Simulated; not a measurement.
Timings for In5Ga11Sb11As5: PBEsol and HSE06

The system is an interface cell of composition In5Ga11Sb11As5. A run at the HSE06 level (32 atoms, 4×4×1 k mesh) needed 98 s, on one NVIDIA GB300 GPU and 8 threads of an Arm Neoverse V2. Every run below took under five minutes.

Cell: 32 atoms, edges of 4.304, 4.304 and 48.903 Å, angles of 90°. Single point with forces, populations and analysis of states, computed with an electronic-structure code. Settings: plane waves to 420 eV with PAW; a 4×4×1 k mesh; no spin polarisation. HSE06 took 98 s on one NVIDIA GB300 GPU and 8 threads of an Arm Neoverse V2. Result: gap 0.45 eV, largest force 0.070 eV/Å.

Another structure of this composition, at the start: 32 atoms, edges of 4.304, 4.304 and 48.949 Å, angles of 90°. Relaxation of the atoms and part of the cell, computed with an electronic-structure code. Further output: populations. Settings: plane waves to 420 eV with PAW; a 6×6×1 k mesh; no spin polarisation. PBEsol took 30 s on one NVIDIA GB300 GPU and 8 threads of an Arm Neoverse V2. Result: gap 0.05 eV.

The HSE06 run was launched with:
    dft run in.yaml --threads 8 --pin off --max-ram 118750MiB --runs-dir r --events-out ev --progress --plain --backend cuda --devices 0,

Each time is the wall time of a single run on a host shared with other jobs, which makes it rough. Other jobs may have used the GPU too. The program was a development build of December 2026, and later builds may differ in speed. Gaps lie between the cell's highest filled and lowest empty level on the k mesh. Results belong to these settings; their convergence is not shown here.
